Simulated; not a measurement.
# What ωB97M-V and B2GP-PLYP cost for C2H10BPSi

C2H10BPSi has 15 atoms, and is taken here with a charge of +1 and with spin multiplicity 2. A run at the B2GP-PLYP/cc-pVTZ level (298 basis functions) needed 49 s, on 4 threads of an Arm Neoverse V2.

Neighbour distances include: B–P 1.92 Å, Si–C 1.91 Å, B–C 1.66 to 1.68 Å, P–H 1.37 to 1.59 Å. The geometry need not be a minimum. Single point, computed with an electronic-structure code. Settings: STO-3G (43 functions); unrestricted. ωB97M-V took 55 s on 4 threads of an Arm Neoverse V2. Result: energy −729.09334 hartree.

Another geometry was used too. Neighbour distances include: B–P 2.03 Å, Si–C 1.76 Å, B–Si 2.36 Å, B–C 1.68 to 1.82 Å. No bond of normal length joins C2H9BPSi and H, which come within 1.92 Å. The geometry need not be a minimum. Single point, computed with an electronic-structure code. Settings: cc-pVTZ (298 functions); unrestricted. B2GP-PLYP (13 frozen orbitals) took 49 s on 4 threads of an Arm Neoverse V2. Result: energy −736.83664 hartree.

The B2GP-PLYP/cc-pVTZ run was launched with `dft run in.yaml --threads 4 --pin off --events-out ev --progress --plain --max-ram 10444MiB`.

Each time is the wall time of a single run on a host shared with other jobs, which makes it rough. The times of the program are those of a development build of December 2026. Unless noted, its times include a search for a lower state from other starts. Results belong to these settings; their convergence is not shown here.
